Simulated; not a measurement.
# Mn3B2P at 2 levels of theory: results, times and hardware

The system is a crystal of composition Mn3B2P. A run at the r²SCAN level (6 atoms, 10×10×6 k mesh) needed 3.3 min, on 1 thread of an Arm Neoverse V1.

Cell: 6 atoms, space group P-4m2, edges of 3.127, 3.127 and 5.863 Å, angles of 90°, 9.55 Å³ per atom. Single points with forces, stress and populations, run with an electronic-structure code. Settings: a 10×10×6 k mesh; spin-polarised. Each one ran with 1 thread of an Arm Neoverse V1.

| Method | Basis | Gap (eV) | Pressure (GPa) | Largest force (eV/Å) | Net moment (μB) | Wall time | Notes |
| --- | --- | --- | --- | --- | --- | --- | --- |
| PBE | PAW, 420 eV | none | 0.0 | 0.005 | 5.84 | 4.2 min | also bands on a path, DOS, Bader charges and fields on a grid |
| r²SCAN | PAW, 500 eV | none | −1.2 | 0.140 | 6.28 | 3.3 min |  |

No ratio is drawn from the two times, since the runs differ in settings.

The r²SCAN run was launched with `dft run input.yaml --threads 1 --pin off --max-ram 2560MiB --backend cpu --events-out ev --progress --plain --runs-dir out`.

Times are wall-clock times, each measured once on a host shared with other jobs, which makes it rough. The times of the program are those of a development build of December 2026. With spin, its times can include a search for a lower state. Some runs may not have reached the lowest state. The results hold for the settings shown, and need not be converged.
